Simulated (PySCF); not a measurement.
# C2H5GeNS: results and run times by method

C2H5GeNS (SMILES [CH3][GeH]([SH])[C]#N) has 10 atoms, and is taken here as neutral and with spin multiplicity 1. A run at the MP2/def2-SVP level (117 basis functions) took 47 s in PySCF, on 1 thread of an Intel Xeon at 2.7 GHz.

Neighbour distances include: Ge–S 2.21 Å, Ge–C 1.94 to 1.97 Å, C–N 1.14 Å, Ge–H 1.52 Å. Single points with forces, computed with PySCF 2.14.0. Each run used 1 thread of an Intel Xeon at 2.7 GHz.

| Method | Basis | Energy (hartree) | Correlation energy (hartree) | HOMO–LUMO gap (eV) | Dipole (D) | Wall time | Notes |
| --- | --- | --- | --- | --- | --- | --- | --- |
| PBE | def2-SVPD (165 functions) | −2608.05181 | – | 4.88 | 3.57 | 2.0 min |  |
| r²SCAN | def2-TZVP (208 functions) | −2609.13696 | – | 5.44 | 3.61 | 6.9 min |  |
| HF | def2-SVP (117 functions) | −2605.53610 | – | 13.73 | 3.55 | 27 s |  |
| B3LYP | 6-31G* (109 functions) | −2608.94581 | – | 6.65 | 3.41 | 63 s | Cartesian functions |
| PBE0 | def2-SVP (117 functions) | −2608.13665 | – | 7.21 | 3.37 | 72 s |  |
| MP2 | def2-SVP (117 functions) | −2606.31332 | −0.77722 | – | – | 47 s | 17 frozen orbitals |

No ratio to PBE/def2-SVPD is drawn for the higher levels, since the runs differ in settings.

The MP2/def2-SVP run was launched with `OMP_NUM_THREADS=1 python job.py`.

Each time is the wall time of a single run on a shared host, where other jobs can slow it. Results belong to these settings; their convergence is not shown here.
